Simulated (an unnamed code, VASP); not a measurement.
# What PBE and r²SCAN cost for Hf16CoSi15O64

The system is a supercell of composition Hf16CoSi15O64 with a charge of −1 per cell. A run at the r²SCAN level (96 atoms, 1×1×1 k mesh) needed 39 min in VASP, on one NVIDIA H100 GPU and 4 MPI ranks on an AMD EPYC 7R13 (Zen 3).

Cell: 96 atoms, edges of 11.159 Å, angles of 106.9°, 106.9° and 114.8°, 11.07 Å³ per atom. Single point with forces, stress and populations, computed with VASP 6.6.1. Settings: plane waves to 580 eV with PAW (Co, Hf_pv, O, Si); a 1×1×1 k mesh; spin-polarised; total moment held. r²SCAN took 39 min on one NVIDIA H100 GPU and 4 MPI ranks on an AMD EPYC 7R13 (Zen 3). Result: largest force 0.143 eV/Å, net moment 4.00 μB.

The time of r²SCAN includes a first step with PBE, which took 24 min. A busy host probably lengthened the run of r²SCAN.

Starting cell: 96 atoms, edges of 11.159 Å, angles of 106.9°, 106.9° and 114.8°, 11.07 Å³ per atom. Its atoms' positions may differ from those above. Relaxation of the atoms, run with the unnamed code. Settings: plane waves to 420 eV with PAW (an earlier set); a 1×1×1 k mesh; no spin polarisation; PBE. Result: gap 0.22 eV.

Each step of the r²SCAN run was launched with `mpirun -np 4 vasp_gam > vasp.out`.

Times are wall-clock times, each measured once on a host shared with other jobs, which makes it rough. Other jobs may have used the GPU too. Gaps lie between the cell's highest filled and lowest empty level on the k mesh. The 1×1×1 mesh is coarse, and a denser one would cost more. Results belong to these settings; their convergence is not shown here.
